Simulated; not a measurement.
# Timings for C3H7F2NSi: MP2 and CCSD(T)

C3H7F2NSi (SMILES CC(F)(F)C=N[SiH3]) has 14 atoms, and is taken here as neutral and with spin multiplicity 3, which need not be its ground state. A run at the CCSD(T)/def2-SVP level (137 basis functions) finished in 2.1 min, on 4 threads of an Arm Neoverse V1. Every run below took under five minutes.

Neighbour distances include: Si–N 1.77 Å, C–F 1.37 to 1.38 Å, C–N 1.36 Å, C–C 1.51 to 1.52 Å. Single points, computed with an electronic-structure code. Settings: unrestricted. Hardware for each run: 4 threads of an Arm Neoverse V1.
- MP2 (def2-TZVPP, 326 functions; 11 frozen orbitals): 19 s; energy −661.30376 hartree, correlation energy −1.26214 hartree
- CCSD(T) (def2-SVP, 137 functions; 11 frozen orbitals): 2.1 min; energy −660.57708 hartree, correlation energy −1.08464 hartree

No ratio is drawn from the two times, since the runs differ in settings.

The CCSD(T)/def2-SVP run was launched with `dft run input.yaml --threads 4 --pin off --max-ram 7830MiB --events-out events.jsonl --progress --plain --runs-dir runs`.

Each time is the wall time of a single run on a shared host, where other jobs can slow it. The times of the program are those of a development build of December 2026. Unless noted, its times include a search for a lower state from other starts. Results belong to these settings; their convergence is not shown here.
